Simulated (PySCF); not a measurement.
# How long does ωB97X-D take for C4H5ClO?

C4H5ClO (SMILES O=CC1CC1Cl) has 11 atoms, and is taken here as neutral and with spin multiplicity 1. An NMR calculation at the ωB97X-D/pcSseg-1 level (134 basis functions) took 25 s in PySCF, on 1 thread of an Intel Xeon at 2.5 GHz.

Neighbour distances: C–Cl 1.75 Å, C–O 1.20 Å, C–C 1.48 to 1.52 Å, C–H 1.09 to 1.13 Å. NMR calculations, run with PySCF 2.14.0 (with in-house routines). Settings: pcSseg-1 (134 functions); density fitting. Each one ran with 1 thread of an Intel Xeon at 2.5 GHz.

| Method | Mean C shielding (ppm) | Mean H shielding (ppm) | HOMO–LUMO gap (eV) | Wall time | Notes |
| --- | --- | --- | --- | --- | --- |
| KT2 | 114.2 | 28.03 | 4.11 | 33 s |  |
| ωB97X-D | 110.3 | 28.01 | 10.48 | 25 s | continuum solvent, chloroform |

No ratio is drawn from the two times, since the runs differ in settings.

Each time is the wall time of a single run on a host shared with other jobs, which makes it rough. Results belong to these settings; their convergence is not shown here.
